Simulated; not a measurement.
# The cost of calculations on AlB2H2Cl

AlB2H2Cl has 6 atoms, and is taken here as neutral and with spin multiplicity 1. A run at the CCSD(T)/def2-TZVPP level (174 basis functions) finished in 22 s, on 2 threads of an Arm Neoverse V2. Every run below took under a minute.

Neighbour distances: Al–B 1.91 to 2.06 Å, B–B 1.61 Å, Cl–H 1.28 Å, B–H 1.19 Å. No bond of normal length joins HCl and AlB2H, which come within 2.50 Å. Single points, run with an electronic-structure code. Settings: def2-TZVPP (174 functions). Each one ran with 2 threads of an Arm Neoverse V2.
- PBE-D4: 1.6 s; energy −753.00289 hartree
- r²SCAN-D4: 3.3 s; energy −753.30518 hartree
- B3LYP-D4: 2.3 s; energy −753.44726 hartree
- PBE0-D4: 2.0 s; energy −753.05915 hartree, HOMO–LUMO gap 2.71 eV
- ωB97M-V: 7.5 s; energy −753.32361 hartree
- CCSD(T) (12 frozen orbitals): 22 s; energy −752.33436 hartree, correlation energy −0.55985 hartree

On like hardware and at like settings, r²SCAN-D4 took about 2.1 times as long as PBE-D4, ωB97M-V about 4.8 times and CCSD(T) about 14 times.

The CCSD(T) run was launched with `dft run in.yaml --threads 2 --pin off --events-out ev --progress --plain --max-ram 4352MiB`.

Times are wall-clock times, each measured once on a shared host, where other jobs can slow it. The program was a development build of December 2026, and later builds may differ in speed. Unless noted, its times include a search for a lower state from other starts. Results belong to these settings; their convergence is not shown here.
